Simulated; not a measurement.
V2O5: results and run times by method

The system is a crystal of composition V2O5. A relaxation of the atoms at the r²SCAN level (14 atoms, 4×8×4 k mesh) took 4.0 min, on 4 threads of an Arm Neoverse N1.

Starting cell: 14 atoms, space group P2_1/m, edges of 6.285, 3.572 and 7.114 Å, angles of 90°, 90.1° and 90°, 11.41 Å³ per atom. Relaxations of the atoms, computed with an electronic-structure code. Further output: populations and field gradients. Settings: a 4×8×4 k mesh; no spin polarisation. Each one ran with 4 threads of an Arm Neoverse N1.

Method  Basis        Gap (eV)  Wall time
PBE     PAW, 420 eV  1.47      2.0 min
r²SCAN  PAW, 500 eV  1.76      4.0 min

No cost ratio is given, since the runs differ in settings.

The r²SCAN run was launched with:
    dft run input.yaml --threads 4 --pin off --max-ram 8192MiB --backend cpu --events-out ev --progress --plain --runs-dir out

Times are wall-clock times, each measured once on a host shared with other jobs, which makes it rough. The program was a development build of December 2026, and later builds may differ in speed. Gaps are read on the k mesh, which can miss the band edges. Results belong to these settings; their convergence is not shown here.
